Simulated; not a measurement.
# Timings for SnSi: PBE, G₀W₀@PBE and more

The system is a crystal of composition SnSi. A run at the G₀W₀@PBE level (4 atoms, 4×4×4 k mesh) took 24 min, on 2 threads of an Arm Neoverse V2.

Cell: 4 atoms, space group R-3m, edges of 7.345 Å, angles of 33.7°, 27.14 Å³ per atom. Single points, computed with an electronic-structure code. Settings: no spin polarisation.

| Method | Basis | k mesh | Gap (eV) | Pressure (GPa) | Largest force (eV/Å) | Wall time | Hardware | Notes |
| --- | --- | --- | --- | --- | --- | --- | --- | --- |
| PBE | PAW, 420 eV | 8×8×8 | 0.34 | 1.5 | 0.027 | 6.9 s | 2 threads, Arm Neoverse V2 | also forces, stress and bands on a path |
| r²SCAN | PAW, 500 eV | 8×8×8 | 0.57 | 0.0 | 0.008 | 14 s | 2 threads, Arm Neoverse V2 | also forces, stress and bands on a path |
| HSE06 | PAW, 420 eV | 4×4×4 | 0.91 | −0.2 | 0.025 | 73 s | 4 threads, Arm Neoverse V1 | also forces, stress and bands on a path |
| G₀W₀@HSE06 | PAW, 420 eV | 4×4×4 | 1.00 | – | – | 12 min | 2 threads, Arm Neoverse V2 | 408 empty bands; screening to 140 eV; contour deformation |
| G₀W₀@LDA | PAW, 420 eV | 4×4×4 | 0.66 | – | – | 5.8 min | 2 threads, Arm Neoverse V2 | 408 empty bands; screening to 140 eV; contour deformation |
| G₀W₀@PBE | PAW, 420 eV | 4×4×4 | 0.73 | – | – | 24 min | 2 threads, Arm Neoverse V2 | 750 empty bands; screening to 210 eV; contour deformation |

No ratio to PBE is drawn for the higher levels, since the runs differ in hardware or settings. The 1.00 eV of G₀W₀@HSE06 is a quasiparticle gap; its starting point has 0.91 eV.

Starting cell: 4 atoms, space group R-3m, edges of 7.568 Å, angles of 32.5°, 27.84 Å³ per atom. Relaxation of cell and atoms, run with an electronic-structure code. Settings: plane waves to 500 eV with PAW; a 6×6×6 k mesh; no spin polarisation. r²SCAN took 29 s on 2 threads of an Arm Neoverse V2. Result: relaxed volume 27.17 Å³/atom, no gap.

The G₀W₀@PBE run was launched with `dft run input.yaml --threads 2 --pin off --max-ram 3686MiB --backend cpu --events-out ev --progress --plain --runs-dir out`.

Each time is the wall time of a single run on a host shared with other jobs, which makes it rough. The program was a development build of December 2026, and later builds may differ in speed. Gaps are read on the k mesh, which can miss the band edges. Results belong to these settings; their convergence is not shown here.
